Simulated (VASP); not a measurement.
# How long does HSE06 take for Li2CdP?

The system is a crystal of composition Li2CdP. A run at the HSE06 level (8 atoms, 3×3×1 k mesh) needed 14 min in VASP, with 1 MPI rank on an Intel Xeon Platinum 8259CL (Cascade Lake).

Cell: 8 atoms, space group P6_3/mmc, edges of 4.340, 4.340 and 8.265 Å, angles of 90°, 90° and 120°, 16.85 Å³ per atom. Single points with forces and stress, run with VASP 6.6.1. Settings: no spin polarisation.
- PBE (plane waves to 750 eV with PAW (Cd, Li_sv, P); 9×9×4 mesh): 14 min with 1 MPI rank on an AMD EPYC (Zen 5); no gap, pressure 4.8 GPa, largest force 0.478 eV/Å
- HSE06 (plane waves to 650 eV with PAW (Cd, Li_sv, P); 3×3×1 mesh): 14 min with 1 MPI rank on an Intel Xeon Platinum 8259CL (Cascade Lake); no gap, pressure 5.9 GPa, largest force 0.303 eV/Å

No cost ratio is given, since the runs differ in hardware and settings. The time of HSE06 includes a first step with PBE, which took 36 s.

Each step of the HSE06 run was launched with `mpirun -np 1 vasp_std > vasp.out`.

Each time is the wall time of a single run on a host shared with other jobs, which makes it rough. The 3×3×1 mesh is coarse, and a denser one would cost more. Results belong to these settings; their convergence is not shown here.
